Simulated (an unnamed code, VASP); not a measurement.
# What PBE and r²SCAN cost for Au2Br

The system is a crystal of composition Au2Br. A run at the r²SCAN level (6 atoms, 7×7×7 k mesh) took 3.8 min in VASP, with 1 MPI rank on an Intel Xeon 6975P-C (Granite Rapids).

Starting cell: 6 atoms, space group Fd-3m, edges of 5.938 Å, angles of 60°, 24.67 Å³ per atom. Relaxation of cell and atoms, run with the unnamed code. Settings: plane waves to 420 eV with PAW; a 4×4×4 k mesh; no spin polarisation; PBE. Result: relaxed volume 21.79 Å³/atom, no gap.

Another cell: 6 atoms, space group Fd-3m, edges of 5.727 Å, angles of 60°, 22.13 Å³ per atom. Single point, computed with VASP 6.6.1. Settings: plane waves to 550 eV with PAW (Au, Br); a 7×7×7 k mesh; no spin polarisation. r²SCAN took 3.8 min with 1 MPI rank on an Intel Xeon 6975P-C (Granite Rapids). Result: no gap, pressure −3.2 GPa.

The time of r²SCAN includes a first step with PBE, which took 62 s.

Each step of the r²SCAN run was launched with `mpirun -np 1 vasp_std > vasp.out`.

Each time is the wall time of a single run on a shared host, where other jobs can slow it. Results belong to these settings; their convergence is not shown here.
